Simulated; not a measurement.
# Timings for CH3B2ClF: HF and r²SCAN

CH3B2ClF (SMILES CB(F)[B+]Cl) has 8 atoms, and is taken here with a charge of +1 and with spin multiplicity 1. A run at the r²SCAN-D4/def2-SVP level (89 basis functions) needed 5.1 s, on 1 thread of an AMD EPYC (Zen 3). Every run below took under ten seconds.

Neighbour distances include: B–Cl 1.53 Å, B–F 1.30 Å, B–C 1.57 Å, B–B 1.68 Å. Single points, computed with an electronic-structure code. Hardware for each run: 1 thread of an AMD EPYC (Zen 3).
- r²SCAN-D4 (def2-SVP, 89 functions; no search from other starts): 5.1 s; energy −648.98017 hartree, HOMO–LUMO gap 3.48 eV
- HF (STO-3G, 32 functions): 0.87 s; energy −640.31849 hartree

No cost ratio is given, since the runs differ in settings.

The r²SCAN-D4/def2-SVP run was launched with `dft run input.yaml --threads 1 --pin off --max-ram 2610MiB --events-out events.jsonl --progress --plain --runs-dir runs`.

Times are wall-clock times, each measured once on a host shared with other jobs, which makes it rough. The program was a development build of December 2026, and later builds may differ in speed. Unless noted, its times include a search for a lower state from other starts. The results hold for the settings shown, and need not be converged.
